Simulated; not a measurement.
# C6H17FO2SiSn: results and run times by method

C6H17FO2SiSn (SMILES C[O][Sn]([F])([CH2][Si](C)(C)C)[O]C) has 28 atoms, and is taken here as neutral and with spin multiplicity 1. A run at the CCSD(T)/def2-TZVPP level (609 basis functions) needed 96 s, on one NVIDIA H100 GPU and 11 threads of an AMD EPYC 7R13 (Zen 3). Every run below took under five minutes.

Neighbour distances include: Sn–F 1.93 Å, Sn–O 1.95 Å, Sn–C 2.10 Å, Si–C 1.87 to 1.89 Å. Single points, run with an electronic-structure code. Settings: core potential. Each run used one NVIDIA H100 GPU and 11 threads of an AMD EPYC 7R13 (Zen 3).

| Method | Basis | Energy (hartree) | Correlation energy (hartree) | HOMO–LUMO gap (eV) | Dipole (D) | Wall time | Notes |
| --- | --- | --- | --- | --- | --- | --- | --- |
| LDA | def2-TZVPP (609 functions) | −987.79299 | – | 4.10 | – | 2.4 s |  |
| revPBE-D4 | def2-TZVPP (609 functions) | −993.16223 | – | 4.35 | – | 2.5 s |  |
| B97M-V | def2-TZVPP (609 functions) | −993.13268 | – | 4.92 | – | 3.5 s |  |
| r²SCAN-D4 | def2-TZVPP (609 functions) | −993.07573 | – | 4.88 | 2.08 | 3.1 s | also forces |
| CAM-B3LYP-D4 | def2-TZVPP (609 functions) | −993.07757 | – | 9.29 | – | 3.1 s |  |
| HSE06-D4 | def2-TZVPP (609 functions) | −992.58964 | – | 6.06 | – | 3.3 s |  |
| PBE0-D4 | def2-TZVPP (609 functions) | −992.62530 | – | 6.84 | – | 2.7 s |  |
| PBE-QIDH | def2-TZVPP (609 functions) | −992.26560 | – | – | – | 4.4 s | 18 frozen orbitals |
| MP2 | def2-QZVPP (1175 functions) | −991.48909 | −2.59146 | – | – | 7.0 s | 18 frozen orbitals |
| RPA@PBE | def2-TZVPP (609 functions) | −992.29047 | −3.57045 | – | – | 4.7 s | 18 frozen orbitals |
| CCSD(T) | def2-TZVPP (609 functions) | −991.26105 | −2.39900 | – | – | 96 s | 18 frozen orbitals |

No ratio to LDA/def2-TZVPP is drawn for the higher levels, because of different settings or a GPU on a shared host.

The CCSD(T)/def2-TZVPP run was launched with `dft run in.yaml --threads 11 --pin off --events-out ev --progress --plain --max-ram 166912MiB --backend cuda --devices 0, --max-vram 75GiB`.

Each time is the wall time of a single run on a host shared with other jobs, which makes it rough. The times of the program are those of a development build of December 2026. Unless noted, its times include a search for a lower state from other starts. Results belong to these settings; their convergence is not shown here.
